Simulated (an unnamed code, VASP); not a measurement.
K8Ta8HO23: results and run times by method

The system is a supercell of composition K8Ta8HO23 with a charge of +1 per cell. A run at the HSE06 level (40 atoms, 1×1×1 shifted k mesh) needed 6.2 s in the unnamed code, on one NVIDIA GB200 GPU and 8 threads of an Arm Neoverse V2.

Cell: 40 atoms, edges of 7.971 Å, angles of 90°, 12.66 Å³ per atom. Single point with forces, populations and analysis of states, computed with the unnamed code. Settings: plane waves to 420 eV with PAW; a 1×1×1 shifted k mesh; no spin polarisation; symmetry off. HSE06 took 6.2 s on one NVIDIA GB200 GPU and 8 threads of an Arm Neoverse V2. Result: gap 4.46 eV, largest force 0.190 eV/Å.

The cell is the same as above. Single point with forces, stress and fields on a grid, computed with VASP 6.6.1. Settings: plane waves to 520 eV with PAW (H, K_sv, O, Ta_pv); a 1×1×1 shifted k mesh; no spin polarisation; symmetry off. PBEsol result: largest force 0.199 eV/Å.

The HSE06 run was launched with:
    dft run in.yaml --threads 8 --pin off --max-ram 118750MiB --runs-dir r --events-out ev --progress --plain --backend cuda --devices 0, --max-vram 170GiB

Each time is the wall time of a single run on a host shared with other jobs, which makes it rough. Other jobs may have used the GPU too. The unnamed code was a development build of December 2026, and later builds may differ in speed. Gaps lie between the cell's highest filled and lowest empty level on the k mesh. The 1×1×1 mesh is coarse, and a denser one would cost more. The results hold for the settings shown, and need not be converged.
